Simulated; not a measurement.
# GeH2Se2Cl2 at 2 levels of theory: results, times and hardware

GeH2Se2Cl2 (SMILES [Cl][Ge]([Cl])([SeH])[SeH]) has 7 atoms, and is taken here as neutral and with spin multiplicity 3, which need not be its ground state. A run at the PBE0/def2-SVPD level (190 basis functions) needed 38 s, on 2 threads of an Arm Neoverse V2. Every run below took under a minute.

Neighbour distances: Ge–Se 2.33 Å, Ge–Cl 2.15 Å, Se–H 1.47 Å. Single point, computed with an electronic-structure code. Settings: def2-SVPD (190 functions); unrestricted. PBE0 took 38 s on 2 threads of an Arm Neoverse V2. Result: energy −7799.47687 hartree.

Another geometry was used too. Neighbour distances: Ge–Se 2.41 to 2.42 Å, Ge–Cl 2.13 to 2.14 Å, Se–H 1.44 Å. Single point, computed with an electronic-structure code. Settings: def2-SVP (142 functions); unrestricted; no search from other starts. r²SCAN-D4 took 8.7 s on 2 threads of an Arm Neoverse V2. Result: energy −7800.53558 hartree.

The PBE0/def2-SVPD run was launched with `dft run input.yaml --threads 2 --pin off --max-ram 6090MiB --events-out events.jsonl --progress --plain --runs-dir runs`.

Times are wall-clock times, each measured once on a shared host, where other jobs can slow it. The program was a development build of December 2026, and later builds may differ in speed. Unless noted, its times include a search for a lower state from other starts. Results belong to these settings; their convergence is not shown here.
